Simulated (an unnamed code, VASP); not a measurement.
# The cost of calculations on Mo18CuS36

The system is a supercell of composition Mo18CuS36 with a charge of +1 per cell. A run at the PBE0 level (55 atoms, 1×1×1 k mesh) needed 10 min in VASP, on one NVIDIA H100 GPU and 4 MPI ranks on an AMD EPYC 7R13 (Zen 3).

Cell: 55 atoms, edges of 9.367, 9.367 and 12.083 Å, angles of 90°, 90° and 120°, 16.69 Å³ per atom. Single points with forces and stress, run with VASP 6.6.1. Settings: plane waves to 520 eV with PAW (Cu, Mo_sv, S); a 1×1×1 k mesh; no spin polarisation.
- PBE: 7.6 min with 1 MPI rank on an AMD EPYC (Zen 5); largest force 0.027 eV/Å
- PBE0 (PRECFOCK = Fast): 10 min on one NVIDIA H100 GPU and 4 MPI ranks on an AMD EPYC 7R13 (Zen 3); largest force 0.594 eV/Å

No cost ratio is given, since the runs differ in hardware and settings. The time of PBE0 includes a first step with PBE, which took 2.8 min. A busy host probably lengthened the run of PBE0.

Cell: 55 atoms, edges of 9.367, 9.367 and 12.083 Å, angles of 90°, 90° and 120°, 16.69 Å³ per atom. Its atoms' positions may differ from those above. Single points with forces, run with the unnamed code. Settings: a 1×1×1 shifted k mesh; no spin polarisation. Hardware for each run: one NVIDIA H100 GPU and 2 threads of an AMD EPYC 7R13 (Zen 3).
- PBE (plane waves to 550 eV with PAW (an earlier set)): gap 1.36 eV, largest force 0.021 eV/Å
- r²SCAN (plane waves to 500 eV with PAW (an earlier set)): gap 1.51 eV, largest force 0.232 eV/Å

Each step of the PBE0 run was launched with `mpirun -np 4 vasp_gam > vasp.out`.

Times are wall-clock times, each measured once on a shared host, where other jobs can slow it. Other jobs may have used the GPU too. Gaps lie between the cell's highest filled and lowest empty level on the k mesh. The 1×1×1 mesh is coarse, and a denser one would cost more. Results belong to these settings; their convergence is not shown here.
